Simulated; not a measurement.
# How long does HSE06 take for ZrRuP?

The system is a crystal of composition ZrRuP. A run at the HSE06 level (9 atoms, 4×4×6 k mesh) needed 79 s, on one NVIDIA H100 GPU and 2 threads of an AMD EPYC 7R13 (Zen 3). Every run below took under five minutes.

Cell: 9 atoms, space group P-62m, edges of 6.454, 6.454 and 3.801 Å, angles of 90°, 90° and 120°, 15.24 Å³ per atom. Single points with forces and stress, computed with an electronic-structure code. Settings: no spin polarisation.

| Method | Basis | k mesh | Gap (eV) | Pressure (GPa) | Largest force (eV/Å) | Wall time | Hardware | Notes |
| --- | --- | --- | --- | --- | --- | --- | --- | --- |
| PBE | PAW, 420 eV | 3×3×6 | none | 1.8 | 0.051 | 2.5 s | 4 threads, Arm Neoverse V2 |  |
| r²SCAN | PAW, 500 eV | 3×3×6 | none | −0.2 | 0.034 | 23 s | 2 threads, Intel Xeon at 2.5 GHz (Skylake/Cascade Lake) |  |
| HSE06 | PAW, 420 eV | 4×4×6 | none | −3.8 | 0.121 | 79 s | 1 × NVIDIA H100 + 2 threads, AMD EPYC 7R13 (Zen 3) |  |
| PBE0 | PAW, 420 eV | 4×4×6 | none | −3.8 | 0.142 | 91 s | 1 × NVIDIA H100 + 2 threads, AMD EPYC 7R13 (Zen 3) | also fields on a grid |

No ratio to PBE is drawn for r²SCAN, HSE06 or PBE0, since the runs differ in hardware and settings.

The starting cell is the same as above. Relaxations of cell and atoms, computed with an electronic-structure code. Settings: a 5×5×7 k mesh; no spin polarisation. Each run used 4 threads of an Arm Neoverse V2.

| Method | Basis | Relaxed volume (Å³/atom) | Gap (eV) | Wall time | Notes |
| --- | --- | --- | --- | --- | --- |
| BLYP | PAW, 420 eV | 16.08 | none | 39 s |  |
| r²SCAN | PAW, 500 eV | 15.22 | none | 56 s | also fields on a grid |

No cost ratio is given, since the runs differ in settings.

The r²SCAN (relaxation) run was launched with `dft run input.yaml --threads 4 --pin off --max-ram 11264MiB --backend cpu --events-out ev --progress --plain --runs-dir out`.

Each time is the wall time of a single run on a host shared with other jobs, which makes it rough. Other jobs may have used the GPU too. The times of the program are those of a development build of December 2026. Results belong to these settings; their convergence is not shown here.
